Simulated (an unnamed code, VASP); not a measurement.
# How long does r²SCAN take for ScHO2?

The system is a crystal of composition ScHO2. A relaxation of cell and atoms at the r²SCAN+rVV10 level (4 atoms, 8×8×8 k mesh) took 66 s in the unnamed code, on 2 threads of an Arm Neoverse V1.

Starting cell: 4 atoms, space group R3m, edges of 3.717 Å, angles of 60.2°, 9.12 Å³ per atom. Relaxation of cell and atoms, computed with the unnamed code. Settings: plane waves to 500 eV with PAW; an 8×8×8 k mesh; no spin polarisation. r²SCAN+rVV10 took 66 s on 2 threads of an Arm Neoverse V1. Result: relaxed volume 8.86 Å³/atom, gap 4.71 eV.

The cell is the same as at the start above. Single point with forces, stress and fields on a grid, run with VASP 6.6.1. Settings: plane waves to 600 eV with PAW (H, O, Sc_sv); an 8×8×8 k mesh; no spin polarisation; PBEsol. Result: gap 4.33 eV, pressure 0.8 GPa, largest force 0.141 eV/Å.

The r²SCAN+rVV10 run was launched with `dft run input.yaml --threads 2 --pin off --max-ram 2211MiB --backend cpu --events-out ev --progress --plain --runs-dir out`.

Each time is the wall time of a single run on a shared host, where other jobs can slow it. The unnamed code was a development build of December 2026, and later builds may differ in speed. Gaps are read on the k mesh, which can miss the band edges. Results belong to these settings; their convergence is not shown here.
